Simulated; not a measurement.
# Timings for C3H7Si: PBE, CCSD(T) and more

C3H7Si has 11 atoms, and is taken here as neutral and with spin multiplicity 2. A run at the CCSD(T)/def2-TZVPP level (233 basis functions) needed 73 s, on 8 threads of a virtual AMD Turin. Every run below took under five minutes.

Neighbour distances: C–C 1.30 Å, Si–H 1.49 Å, C–H 1.08 to 1.09 Å. No bond of normal length joins C3H4 and SiH3, which come within 3.15 Å. Single points, run with an electronic-structure code. Settings: unrestricted. Hardware for each run: 8 threads of a virtual AMD Turin.

| Method | Basis | Energy (hartree) | Correlation energy (hartree) | Wall time | Notes |
| --- | --- | --- | --- | --- | --- |
| LDA | def2-TZVPP (233 functions) | −405.63015 | – | 1.5 s |  |
| PBE-D4 | def2-TZVPP (233 functions) | −407.62580 | – | 1.7 s |  |
| B97M-V | def2-TZVPP (233 functions) | −407.86648 | – | 4.0 s |  |
| r²SCAN-D4 | def2-TZVPP (233 functions) | −407.83700 | – | 2.9 s |  |
| HF | STO-3G (31 functions) | −401.69752 | – | 0.60 s |  |
| B3LYP-D4 | def2-TZVPP (233 functions) | −407.98359 | – | 2.6 s |  |
| PBE0-D4 | def2-TZVPP (233 functions) | −407.66743 | – | 2.9 s |  |
| ωB97M-V | def2-TZVPP (233 functions) | −407.84030 | – | 5.5 s |  |
| PBE-QIDH | def2-TZVPP (233 functions) | −407.55104 | – | 5.0 s | 8 frozen orbitals |
| MP2 | def2-QZVPP (451 functions) | −407.19269 | −0.63441 | 17 s | 8 frozen orbitals |
| RPA@PBE | def2-TZVPP (233 functions) | −407.56149 | −1.06344 | 4.0 s | 8 frozen orbitals |
| CCSD(T) | def2-TZVPP (233 functions) | −407.22124 | −0.67713 | 73 s | 8 frozen orbitals |

No ratio to PBE-D4/def2-TZVPP is drawn for the higher levels, because of different settings or searches for a lower state. ⟨S²⟩ of the unrestricted determinant reaches 1.26, against 0.75 for a pure spin state.

The CCSD(T)/def2-TZVPP run was launched with `dft run in.yaml --threads 8 --pin off --events-out ev --progress --plain --max-ram 19148MiB`.

Each time is the wall time of a single run on a host shared with other jobs, which makes it rough. The program was a development build of December 2026, and later builds may differ in speed. Unless noted, its times include a search for a lower state from other starts. Results belong to these settings; their convergence is not shown here.
